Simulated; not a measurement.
# What PBE and MP2 cost for In20

In20 has 20 atoms, and is taken here as neutral and with spin multiplicity 1. A run at the MP2/def2-SVP level (520 basis functions) finished in 39 s, on one NVIDIA H100 GPU and 4 threads of an AMD EPYC 7R13 (Zen 3), building on an earlier run. Every run below took under five minutes.

Neighbour distances: In–In 2.97 to 3.55 Å. Single points, run with an electronic-structure code. Settings: no search from other starts; core potential; started from an earlier run. Hardware for each run: one NVIDIA H100 GPU and 4 threads of an AMD EPYC 7R13 (Zen 3).

| Method | Basis | Energy (hartree) | Correlation energy (hartree) | HOMO–LUMO gap (eV) | Dipole (D) | Wall time | Notes |
| --- | --- | --- | --- | --- | --- | --- | --- |
| PBE-D4 | def2-TZVP (1000 functions) | −3803.79247 | – | 0.40 | 0.07 | 12 s | density fitting; also forces |
| r²SCAN-D4 | def2-TZVP (1000 functions) | −3805.03115 | – | 0.50 | – | 12 s | density fitting |
| B3LYP-D4 | def2-TZVP (1000 functions) | −3804.97916 | – | 1.08 | – | 72 s | density fitting |
| PBE0-D4 | def2-TZVP (1000 functions) | −3803.66645 | – | 1.24 | – | 22 s | density fitting |
| MP2 | def2-SVP (520 functions) | −3786.66517 | −2.05969 | – | – | 39 s | 80 frozen orbitals |

No ratio to PBE-D4/def2-TZVP is drawn for the higher levels, since the runs differ in settings.

The MP2/def2-SVP run was launched with `dft run in.yaml --threads 4 --pin off --events-out ev --progress --plain --max-ram 66560MiB --backend cuda --devices 0, --max-vram 37GiB`.

Each time is the wall time of a single run on a shared host, where other jobs can slow it. Other jobs may have used the GPU too. The times of the program are those of a development build of December 2026. The results hold for the settings shown, and need not be converged.
